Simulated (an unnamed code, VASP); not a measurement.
# MoF6: results and run times by method

The system is a crystal of composition MoF6. A relaxation of cell and atoms at the r²SCAN+rVV10 level (7 atoms, 6×6×10 k mesh) took 3.7 h in VASP, with 1 MPI rank on an AMD EPYC (Zen 5).

Starting cell: 7 atoms, space group P6/mmm, edges of 6.943, 6.943 and 2.492 Å, angles of 90°, 90° and 120°, 14.86 Å³ per atom. Relaxation of cell and atoms, run with VASP 6.6.1. Settings: plane waves to 660 eV with PAW (F, Mo_sv); a 6×6×10 k mesh; no spin polarisation. r²SCAN+rVV10 took 3.7 h with 1 MPI rank on an AMD EPYC (Zen 5). Result: relaxed volume 12.89 Å³/atom, no gap.

The time of r²SCAN+rVV10 includes a first relaxation with PBE, which took 30 min.

Starting cell: 7 atoms, space group P6/mmm, edges of 5.574, 5.574 and 4.723 Å, angles of 90°, 90° and 120°, 18.16 Å³ per atom. Relaxation of cell and atoms, computed with the unnamed code. Settings: plane waves to 420 eV with PAW; a 6×6×6 k mesh; no spin polarisation; PBEsol. Result: relaxed volume 14.86 Å³/atom, no gap.

Each step of the r²SCAN+rVV10 run was launched with `mpirun -np 1 vasp_std > vasp.out`.

Each time is the wall time of a single run on a shared host, where other jobs can slow it. The results hold for the settings shown, and need not be converged.
